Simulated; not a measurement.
# BaCa3S4: results and run times by method

The system is a crystal of composition BaCa3S4. A run at the r²SCAN level (8 atoms, 6×6×6 k mesh) needed 21 s, on 2 threads of an Arm Neoverse V1.

Cell: 8 atoms, space group I4/mmm, edges of 7.219 Å, angles of 131.3°, 131.3° and 71.3°, 25.95 Å³ per atom. Single points with forces and stress, computed with an electronic-structure code. Settings: a 6×6×6 k mesh; no spin polarisation. Each run used 2 threads of an Arm Neoverse V1.
- PBE (plane waves to 420 eV with PAW; also bands on a path): 9.3 s; gap 2.21 eV, pressure 0.3 GPa, largest force 0.017 eV/Å
- r²SCAN (plane waves to 500 eV with PAW): 21 s; gap 2.61 eV, pressure 0.0 GPa, largest force 0.001 eV/Å

No cost ratio is given, since the runs differ in settings.

The r²SCAN run was launched with `dft run input.yaml --threads 2 --pin off --max-ram 3686MiB --backend cpu --events-out ev --progress --plain --runs-dir out`.

Times are wall-clock times, each measured once on a shared host, where other jobs can slow it. The program was a development build of December 2026, and later builds may differ in speed. Gaps are read on the k mesh, which can miss the band edges. Results belong to these settings; their convergence is not shown here.
